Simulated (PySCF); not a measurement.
What PBE and PBE0 cost for C6H5BFNO

C6H5BFNO (SMILES CC(=O)c1cc(F)cbn1) has 15 atoms, and is taken here as neutral and with spin multiplicity 1. An NMR calculation at the PBE0/pcSseg-1 level (195 basis functions) needed 20 s in PySCF, on 1 thread of an Intel Xeon 6975P-C (Granite Rapids). Every run below took under a minute.

Neighbour distances include: C–F 1.35 Å, C–O 1.21 Å, C–N 1.34 Å, C–C 1.39 to 1.50 Å. NMR calculation, run with PySCF 2.14.0 (with in-house routines). Settings: pcSseg-1 (195 functions); density fitting. PBE0 took 20 s on 1 thread of an Intel Xeon 6975P-C (Granite Rapids). Result: mean C shielding 55.6 ppm, mean H shielding 27.50 ppm, HOMO–LUMO gap 4.86 eV.

Another geometry was used too. Neighbour distances include: C–F 1.33 Å, C–O 1.20 Å, C–N 1.35 Å, C–C 1.39 to 1.51 Å. NMR calculation, computed with PySCF 2.14.0 (with in-house routines). Settings: pcSseg-1 (195 functions); density fitting; continuum solvent, acetone. PBE took 17 s on 1 thread of an Intel Xeon 6975P-C (Granite Rapids). Result: mean C shielding 52.7 ppm, mean H shielding 27.24 ppm, HOMO–LUMO gap 2.96 eV.

Times are wall-clock times, each measured once on a shared host, where other jobs can slow it. Results belong to these settings; their convergence is not shown here.
